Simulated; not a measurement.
# Timings for NH3S: r²SCAN, CCSD(T) and more

NH3S (SMILES [NH3+][S-]) has 5 atoms, and is taken here as neutral and with spin multiplicity 1. A run at the CCSD(T)/def2-TZVPP level (115 basis functions) took 3.3 s, on 1 thread of an Arm Neoverse V2.

Neighbour distances: N–S 1.87 Å, N–H 1.02 Å. Single points, run with an electronic-structure code. Each one ran with 1 thread of an Arm Neoverse V2.

| Method | Basis | Energy (hartree) | Wall time | Notes |
| --- | --- | --- | --- | --- |
| r²SCAN-D4 | def2-SVP (47 functions) | −454.46253 | 0.88 s | no search from other starts |
| HF | STO-3G (17 functions) | −448.54732 | 0.06 s |  |

No ratio is drawn from the two times, since the runs differ in settings.

Another geometry was used too. Neighbour distances: N–S 1.83 Å, N–H 1.02 Å. Single point, computed with an electronic-structure code. Settings: def2-TZVPP (115 functions). CCSD(T) (6 frozen orbitals) took 3.3 s on 1 thread of an Arm Neoverse V2. Result: energy −454.16048 hartree, correlation energy −0.43963 hartree.

The CCSD(T)/def2-TZVPP run was launched with `dft run input.yaml --threads 1 --pin off --max-ram 2610MiB --events-out events.jsonl --progress --plain --runs-dir runs`.

Times are wall-clock times, each measured once on a host shared with other jobs, which makes it rough. The times of the program are those of a development build of December 2026. Unless noted, its times include a search for a lower state from other starts. The results hold for the settings shown, and need not be converged.
